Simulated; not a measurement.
# Timings for CH2OS: PBE, CCSD(T) and more

CH2OS has 5 atoms, and is taken here as neutral and with spin multiplicity 1. A run at the CCSD(T)/def2-TZVPP level (132 basis functions) took 4.5 s, on 2 threads of an Arm Neoverse V1. Every run below took under ten seconds.

Neighbour distances: C–S 1.61 Å, C–O 1.32 Å, O–H 0.97 Å, C–H 1.09 Å. Single points, computed with an electronic-structure code. Each one ran with 2 threads of an Arm Neoverse V1.

| Method | Basis | Energy (hartree) | Correlation energy (hartree) | HOMO–LUMO gap (eV) | Wall time | Notes |
| --- | --- | --- | --- | --- | --- | --- |
| LDA | def2-TZVPP (132 functions) | −510.51152 | – | – | 0.60 s |  |
| PBE-D4 | def2-TZVPP (132 functions) | −512.48261 | – | – | 0.95 s |  |
| B97M-V | def2-TZVPP (132 functions) | −512.64935 | – | – | 4.1 s |  |
| r²SCAN-D4 | def2-TZVPP (132 functions) | −512.68845 | – | – | 2.1 s |  |
| HF | STO-3G (21 functions) | −505.52614 | – | – | 0.10 s |  |
| B3LYP-D4 | def2-TZVPP (132 functions) | −512.79784 | – | – | 1.2 s |  |
| PBE0-D4 | def2-TZVPP (132 functions) | −512.51014 | – | 5.33 | 1.3 s |  |
| ωB97M-V | def2-TZVPP (132 functions) | −512.71380 | – | – | 4.0 s |  |
| B2PLYP | def2-TZVPP (132 functions) | −512.56597 | – | – | 2.0 s | 7 frozen orbitals |
| MP2 | def2-QZVPP (244 functions) | −512.10135 | −0.61419 | – | 6.0 s | 7 frozen orbitals |
| RPA@PBE | def2-TZVPP (132 functions) | −512.33920 | −0.90768 | – | 1.9 s | 7 frozen orbitals |
| CCSD(T) | def2-TZVPP (132 functions) | −512.08729 | −0.61660 | – | 4.5 s | 7 frozen orbitals |

At the same numerical settings on the same kind of machine, B2PLYP/def2-TZVPP took about 0.49 times as long as B97M-V/def2-TZVPP, RPA@PBE/def2-TZVPP about 0.45 times and CCSD(T)/def2-TZVPP about 1.1 times. A ratio under one can come from fewer iterations or a quieter host. No ratio to B97M-V/def2-TZVPP is drawn for MP2/def2-QZVPP, since the runs differ in settings.

The CCSD(T)/def2-TZVPP run was launched with `dft run in.yaml --threads 2 --pin off --events-out ev --progress --plain --max-ram 4352MiB`.

Each time is the wall time of a single run on a host shared with other jobs, which makes it rough. The times of the program are those of a development build of December 2026. Unless noted, its times include a search for a lower state from other starts. The results hold for the settings shown, and need not be converged.
